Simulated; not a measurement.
Timings for COS2Te: HF and r²SCAN

COS2Te (SMILES O=C=S=[Te]=S) has 5 atoms, and is taken here as neutral and with spin multiplicity 1. A run at the r²SCAN-D4/def2-SVP level (90 basis functions) needed 4.2 s, on 1 thread of an Arm Neoverse V1. Every run below took under ten seconds.

Neighbour distances: Te–S 2.26 to 2.95 Å, C–S 1.55 Å, C–O 1.15 Å. Single points, computed with an electronic-structure code. Hardware for each run: 1 thread of an Arm Neoverse V1.

Method     Basis                    Energy (hartree)  Wall time  Notes
r²SCAN-D4  def2-SVP (90 functions)  −1177.37732       4.2 s      no search from other starts; core potential
HF         STO-3G (55 functions)    −7444.63739       1.4 s

No ratio is drawn from the two times, since the runs differ in settings.

The r²SCAN-D4/def2-SVP run was launched with:
    dft run input.yaml --threads 1 --pin off --max-ram 2610MiB --events-out events.jsonl --progress --plain --runs-dir runs

Each time is the wall time of a single run on a shared host, where other jobs can slow it. The times of the program are those of a development build of December 2026. Unless noted, its times include a search for a lower state from other starts. Results belong to these settings; their convergence is not shown here.
